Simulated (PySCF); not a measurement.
# How long does PBE0 take for CH10N2OSi2?

CH10N2OSi2 (SMILES CO[Si](N)(N)[SiH3]) has 16 atoms, and is taken here as neutral and with spin multiplicity 1. An NMR calculation at the PBE0/pcSseg-1 level (166 basis functions) needed 20 s in PySCF, on 1 thread of an Arm Neoverse V1. Every run below took under a minute.

Neighbour distances include: Si–Si 2.29 Å, Si–O 1.64 Å, Si–N 1.73 Å, C–O 1.39 Å. NMR calculations with field gradients, run with PySCF 2.14.0 (with in-house routines). Settings: density fitting. Hardware for each run: 1 thread of an Arm Neoverse V1.

| Method | Basis | Mean C shielding (ppm) | Mean H shielding (ppm) | HOMO–LUMO gap (eV) | Wall time | Notes |
| --- | --- | --- | --- | --- | --- | --- |
| PBE0 | pcSseg-1 (166 functions) | 134.2 | 29.39 | 7.77 | 20 s |  |
| ωB97X | 3-21G (82 functions) | 165.4 | 31.20 | 12.21 | 10 s | continuum solvent, tetrahydrofuran |

No ratio is drawn from the two times, since the runs differ in settings.

Times are wall-clock times, each measured once on a host shared with other jobs, which makes it rough. Results belong to these settings; their convergence is not shown here.
